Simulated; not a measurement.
AlGeSiH6 at 2 levels of theory: results, times and hardware

AlGeSiH6 has 9 atoms, and is taken here with a charge of +1 and with spin multiplicity 3, which need not be its ground state. A run at the PBE0/def2-TZVPD level (194 basis functions) needed 93 s, on 2 threads of an Intel Xeon 6975P-C (Granite Rapids).

Neighbour distances include: Al–Ge 2.46 Å, Al–Si 2.45 Å, Ge–H 1.73 Å, Si–H 1.49 Å. Single point, computed with an electronic-structure code. Settings: def2-TZVPD (194 functions); unrestricted. PBE0 took 93 s on 2 threads of an Intel Xeon 6975P-C (Granite Rapids). Result: energy −2611.61310 hartree.

Another geometry was used too. Neighbour distances include: Al–Ge 2.63 Å, Al–Si 2.42 Å, Ge–H 1.84 Å, Si–H 1.48 Å. Single point, run with an electronic-structure code. Settings: def2-SVP (98 functions); unrestricted; no search from other starts. r²SCAN-D4 took 13 s on 2 threads of an Intel Xeon 6975P-C (Granite Rapids). Result: energy −2611.59403 hartree.

The PBE0/def2-TZVPD run was launched with:
    dft run input.yaml --threads 2 --pin off --max-ram 4350MiB --events-out events.jsonl --progress --plain --runs-dir runs

Times are wall-clock times, each measured once on a shared host, where other jobs can slow it. The times of the program are those of a development build of December 2026. Unless noted, its times include a search for a lower state from other starts. Results belong to these settings; their convergence is not shown here.
